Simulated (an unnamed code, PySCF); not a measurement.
# The cost of calculations on C3H6O2Si

C3H6O2Si (SMILES O=CC1OC1[SiH3]) has 12 atoms, and is taken here as neutral and with spin multiplicity 1. A run at the CCSD(T)/def2-SVP level (118 basis functions) needed 19 s in the unnamed code, on 2 threads of an Arm Neoverse V2.

Neighbour distances include: Si–C 1.90 Å, C–O 1.20 to 1.43 Å, C–C 1.49 to 1.50 Å, Si–H 1.49 Å. Single points, computed with the unnamed code. Each run used 2 threads of an Arm Neoverse V2.
- MP2 (def2-TZVPP, 281 functions; 10 frozen orbitals): 9.0 s; energy −556.87427 hartree, correlation energy −1.06893 hartree
- CCSD(T) (def2-SVP, 118 functions; 10 frozen orbitals): 19 s; energy −556.32509 hartree, correlation energy −0.93813 hartree

No cost ratio is given, since the runs differ in settings.

Another geometry was used too. Neighbour distances include: Si–C 1.90 Å, C–O 1.20 to 1.40 Å, C–C 1.48 Å, Si–H 1.46 Å. Single point, computed with PySCF 2.14.0 (with in-house routines). Settings: def2-TZVP (228 functions); density fitting; continuum solvent, acetonitrile. TPSS result: energy −557.99481 hartree, HOMO–LUMO gap 4.10 eV, dipole 3.13 D.

The CCSD(T)/def2-SVP run was launched with `dft run input.yaml --threads 2 --pin off --max-ram 5220MiB --events-out events.jsonl --progress --plain --runs-dir runs`.

Times are wall-clock times, each measured once on a shared host, where other jobs can slow it. The unnamed code was a development build of December 2026, and later builds may differ in speed. Unless noted, its times include a search for a lower state from other starts. The results hold for the settings shown, and need not be converged.
